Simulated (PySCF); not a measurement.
# C6H14O2Si at 2 levels of theory: results, times and hardware

C6H14O2Si (SMILES CO[SiH](OC)C1CCC1) has 23 atoms, and is taken here as neutral and with spin multiplicity 1. An NMR calculation at the PBE0/pcSseg-1 level (230 basis functions) needed 57 s in PySCF, on 1 thread of an Arm Neoverse V1. Every run below took under five minutes.

Neighbour distances include: Si–O 1.66 to 1.67 Å, Si–C 1.86 Å, C–O 1.40 Å, C–C 1.54 to 1.55 Å. NMR calculations, run with PySCF 2.14.0 (with in-house routines). Settings: pcSseg-1 (230 functions); density fitting. Hardware for each run: 1 thread of an Arm Neoverse V1.

| Method | Mean C shielding (ppm) | Mean H shielding (ppm) | HOMO–LUMO gap (eV) | Wall time | Notes |
| --- | --- | --- | --- | --- | --- |
| CAM-B3LYP | 150.2 | 28.55 | 10.85 | 76 s |  |
| PBE0 | 151.8 | 28.46 | 8.58 | 57 s | also field gradients |

No cost ratio is given, since the runs differ in settings.

Each time is the wall time of a single run on a host shared with other jobs, which makes it rough. The results hold for the settings shown, and need not be converged.
